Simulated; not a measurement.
# Timings for Ga64CAs63: PBEsol and HSE06

The system is a supercell of composition Ga64CAs63 with a charge of +1 per cell. A run at the HSE06 level (128 atoms, 1×1×1 shifted k mesh) finished in 9.2 min, on one NVIDIA GB300 GPU and 8 threads of an Arm Neoverse V2. Every run below took under ten minutes.

Cell: 128 atoms, edges of 16.009 Å, angles of 60°, 22.67 Å³ per atom. Single point with forces, populations and analysis of states, run with an electronic-structure code. Settings: plane waves to 420 eV with PAW; a 1×1×1 shifted k mesh; no spin polarisation; symmetry off. HSE06 took 9.2 min on one NVIDIA GB300 GPU and 8 threads of an Arm Neoverse V2. Result: largest force 0.055 eV/Å.

At one k point in this cell, the results of HSE06 may be off.

Starting cell: 128 atoms, edges of 16.009 Å, angles of 60°, 22.67 Å³ per atom. Its atoms' positions may differ from those above. Relaxation of the atoms, computed with an electronic-structure code. Further output: populations. Settings: plane waves to 420 eV with PAW; a 1×1×1 shifted k mesh; no spin polarisation; symmetry off. PBEsol took 28 s on one NVIDIA GB300 GPU and 8 threads of an Arm Neoverse V2. Result: no gap.

The HSE06 run was launched with `dft run in.yaml --threads 8 --pin off --max-ram 118750MiB --runs-dir r --events-out ev --progress --plain --backend cuda --devices 0,`.

Times are wall-clock times, each measured once on a shared host, where other jobs can slow it. Other jobs may have used the GPU too. The program was a development build of December 2026, and later builds may differ in speed. The 1×1×1 mesh is coarse, and a denser one would cost more. Results belong to these settings; their convergence is not shown here.
